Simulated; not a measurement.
# How long does r²SCAN take for CH5GeLiO?

CH5GeLiO has 9 atoms, and is taken here as neutral and with spin multiplicity 1. A run at the r²SCAN-D4/def2-SVP level (94 basis functions) needed 2.1 s, on 2 threads of an Arm Neoverse V1.

Neighbour distances include: Ge–O 1.81 Å, Ge–C 2.04 Å, Li–Ge 2.70 Å, Li–O 1.91 Å. Single points, run with an electronic-structure code. Each one ran with 2 threads of an Arm Neoverse V1.
- r²SCAN-D4 (def2-SVP, 94 functions; no search from other starts): 2.1 s; energy −2200.38703 hartree
- HF (STO-3G, 38 functions): 0.18 s; energy −2173.23251 hartree

No ratio is drawn from the two times, since the runs differ in settings.

The r²SCAN-D4/def2-SVP run was launched with `dft run input.yaml --threads 2 --pin off --max-ram 4350MiB --events-out events.jsonl --progress --plain --runs-dir runs`.

Times are wall-clock times, each measured once on a shared host, where other jobs can slow it. The program was a development build of December 2026, and later builds may differ in speed. Unless noted, its times include a search for a lower state from other starts. Results belong to these settings; their convergence is not shown here.
